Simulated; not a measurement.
# C5H8OS2 at 3 levels of theory: results, times and hardware

C5H8OS2 (SMILES CC(=O)C1CSCS1) has 16 atoms, and is taken here as neutral and with spin multiplicity 1. A run at the CCSD(T)/def2-SVP level (160 basis functions) finished in 44 s, on 4 threads of an Arm Neoverse V2. Every run below took under a minute.

Neighbour distances: C–S 1.82 to 1.85 Å, C–O 1.21 Å, C–C 1.51 to 1.53 Å, C–H 1.10 Å. Single points, computed with an electronic-structure code. Each one ran with 4 threads of an Arm Neoverse V2.

| Method | Basis | Energy (hartree) | Correlation energy (hartree) | Wall time | Notes |
| --- | --- | --- | --- | --- | --- |
| MP2 | def2-TZVPP (382 functions) | −1065.45331 | −1.41480 | 12 s | 16 frozen orbitals |
| CCSD(T) | def2-SVP (160 functions) | −1064.69793 | −1.24418 | 44 s | 16 frozen orbitals |

No ratio is drawn from the two times, since the runs differ in settings.

Another geometry was used too. Neighbour distances: C–S 1.81 to 1.84 Å, C–O 1.21 Å, C–C 1.50 to 1.53 Å, C–H 1.09 Å. Single point, computed with an electronic-structure code. Settings: def2-SVP (160 functions); no search from other starts. r²SCAN-D4 took 2.5 s on 4 threads of an Arm Neoverse V2. Result: energy −1066.29627 hartree.

The CCSD(T)/def2-SVP run was launched with `dft run input.yaml --threads 4 --pin off --max-ram 7830MiB --events-out events.jsonl --progress --plain --runs-dir runs`.

Times are wall-clock times, each measured once on a host shared with other jobs, which makes it rough. The times of the program are those of a development build of December 2026. Unless noted, its times include a search for a lower state from other starts. Results belong to these settings; their convergence is not shown here.
